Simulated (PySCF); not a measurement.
# What BLYP and PBE0 cost for C5H7ClN

C5H7ClN (SMILES Cl.c1cc[nH+]cc1) has 14 atoms, and is taken here with a charge of +1 and with spin multiplicity 1. An NMR calculation at the PBE0/pcSseg-1 level (161 basis functions) took 88 s in PySCF, on 1 thread of an Intel Xeon at 2.5 GHz. Every run below took under five minutes.

Neighbour distances include: C–N 1.33 Å, C–C 1.38 to 1.39 Å, Cl–H 1.28 Å, N–H 1.04 Å. No bond of normal length joins C5H6N and HCl, which come within 2.08 Å. NMR calculations, run with PySCF 2.14.0 (with in-house routines). Settings: pcSseg-1 (161 functions); density fitting. Each run used 1 thread of an Intel Xeon at 2.5 GHz.

| Method | Mean C shielding (ppm) | Mean H shielding (ppm) | HOMO–LUMO gap (eV) | Wall time | Notes |
| --- | --- | --- | --- | --- | --- |
| BLYP | 34.7 | 23.19 | 4.57 | 61 s | continuum solvent, water |
| PBE0 | 41.5 | 22.96 | 6.49 | 88 s | also field gradients |

No ratio is drawn from the two times, since the runs differ in settings.

Times are wall-clock times, each measured once on a host shared with other jobs, which makes it rough. The results hold for the settings shown, and need not be converged.
